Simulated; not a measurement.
# Timings for Mg64O65: PBE, HSE06 and more

The system is a supercell of composition Mg64O65. A run at the HSE06 level (129 atoms, 1×1×1 k mesh) finished in 20 s, on one NVIDIA H100 GPU and 4 threads of an AMD EPYC 7R13 (Zen 3).

Cell: 129 atoms, edges of 12.033 Å, angles of 60°, 9.55 Å³ per atom. Single points with forces, computed with an electronic-structure code. Settings: no spin polarisation. Each run used one NVIDIA H100 GPU and 4 threads of an AMD EPYC 7R13 (Zen 3).
- PBE (plane waves to 420 eV with PAW (an earlier set); 1×1×1 shifted mesh): 3.7 s; gap 4.45 eV, largest force 0.016 eV/Å
- r²SCAN (plane waves to 500 eV with PAW (an earlier set); 1×1×1 mesh): 3.0 s; gap 5.13 eV, largest force 0.265 eV/Å
- HSE06 (plane waves to 420 eV with PAW (an earlier set); 1×1×1 mesh): 20 s; gap 6.13 eV, largest force 1.066 eV/Å

No ratio to PBE is drawn for r²SCAN or HSE06, since the runs differ in settings.

Each time is the wall time of a single run on a shared host, where other jobs can slow it. Other jobs may have used the GPU too. The program was a development build of December 2026, and later builds may differ in speed. Gaps lie between the cell's highest filled and lowest empty level on the k mesh. The results hold for the settings shown, and need not be converged.
